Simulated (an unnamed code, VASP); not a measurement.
# Timings for NaTmS2: PBEsol and r²SCAN

The system is a periodic cell of composition NaTmS2. A run at the r²SCAN+U level (8 atoms, 6×6×6 k mesh) needed 27 s in the unnamed code, on 8 threads of an Arm Neoverse N1.

Cell: 4 atoms, edges of 6.982, 6.983 and 6.982 Å, angles of 32.6°, 32.4° and 32.6°, 21.88 Å³ per atom. Single point with forces and stress, computed with VASP 6.6.1. Settings: plane waves to 600 eV with PAW (Na_pv, S, Tm); a 10×10×10 k mesh; no spin polarisation; PBEsol+U (U = 5 eV on Tm) with 4 MPI ranks on an Intel Xeon Platinum 8559C (Emerald Rapids). Result: no gap, pressure −0.2 GPa, largest force 0.088 eV/Å.

Another cell: 8 atoms, space group R-3m, edges of 14.036, 14.036 and 14.546 Å, angles of 15.2°, 15.2° and 15.6°, 21.88 Å³ per atom. Single point with forces, stress and populations, computed with the unnamed code. Settings: plane waves to 500 eV with PAW; a 6×6×6 k mesh; no spin polarisation. r²SCAN+U (U = 1 eV on Tm) took 27 s on 8 threads of an Arm Neoverse N1. Result: no gap, pressure 5.7 GPa, largest force 1.415 eV/Å.

The forces show that the atoms are well away from equilibrium.

The r²SCAN+U run was launched with `dft run input.yaml --threads 8 --pin off --max-ram 12288MiB --backend cpu --events-out ev --progress --plain --runs-dir out`.

Each time is the wall time of a single run on a host shared with other jobs, which makes it rough. The times of the unnamed code are those of a development build of December 2026. Results belong to these settings; their convergence is not shown here.
